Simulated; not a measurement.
# What PBE and HSE06 cost for LaHf7O16

The system is a supercell of composition LaHf7O16 with a charge of +1 per cell. A run at the HSE06 level (24 atoms, 1×1×1 shifted k mesh) needed 51 s, on one NVIDIA H100 GPU and 2 threads of an AMD EPYC 7R13 (Zen 3), building on an earlier run.

Cell: 24 atoms, edges of 7.471, 6.784 and 7.336 Å, angles of 63.8°, 65.7° and 61.7°, 11.83 Å³ per atom. Single points with forces, run with an electronic-structure code. Settings: a 1×1×1 shifted k mesh; spin-polarised; total moment held. Hardware for each run: one NVIDIA H100 GPU and 2 threads of an AMD EPYC 7R13 (Zen 3).

| Method | Basis | Gap (eV) | Largest force (eV/Å) | Net moment (μB) | Wall time | Notes |
| --- | --- | --- | --- | --- | --- | --- |
| PBE | PAW (an earlier set), 550 eV | 0.26 | 0.028 | 2.00 | 5.8 s |  |
| r²SCAN | PAW (an earlier set), 500 eV | 0.32 | 0.416 | 2.00 | 13 s |  |
| HSE06 | PAW (an earlier set), 420 eV | 0.96 | 0.964 | 2.00 | 51 s | started from an earlier run; also populations, field gradients and analysis of states |

No ratio to PBE is drawn for r²SCAN or HSE06, since the runs differ in settings. At one k point in this cell, the results of HSE06 may be off.

Each time is the wall time of a single run on a shared host, where other jobs can slow it. Other jobs may have used the GPU too. The times of the program are those of a development build of December 2026. With spin, its times can include a search for a lower state. Gaps lie between the cell's highest filled and lowest empty level on the k mesh. The 1×1×1 mesh is coarse, and a denser one would cost more. The results hold for the settings shown, and need not be converged.
